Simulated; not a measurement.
# What HF and r²SCAN cost for MoH3O3ClF2

MoH3O3ClF2 has 10 atoms, and is taken here as neutral and with spin multiplicity 1. A run at the r²SCAN-D4/def2-SVP level (134 basis functions) needed 3.6 s, on 2 threads of an Arm Neoverse V2. Every run below took under ten seconds.

Neighbour distances include: Mo–Cl 2.91 Å, Mo–F 1.82 Å, Mo–O 1.64 to 1.76 Å, Cl–H 1.27 Å. Single points, run with an electronic-structure code. Each run used 2 threads of an Arm Neoverse V2.
- r²SCAN-D4 (def2-SVP, 134 functions; no search from other starts; core potential): 3.6 s; energy −955.09489 hartree, HOMO–LUMO gap 4.96 eV
- HF (STO-3G, 64 functions): 0.68 s; energy −4810.00924 hartree

No cost ratio is given, since the runs differ in settings.

The r²SCAN-D4/def2-SVP run was launched with `dft run input.yaml --threads 2 --pin off --max-ram 6090MiB --events-out events.jsonl --progress --plain --runs-dir runs`.

Each time is the wall time of a single run on a shared host, where other jobs can slow it. The program was a development build of December 2026, and later builds may differ in speed. Unless noted, its times include a search for a lower state from other starts. The results hold for the settings shown, and need not be converged.
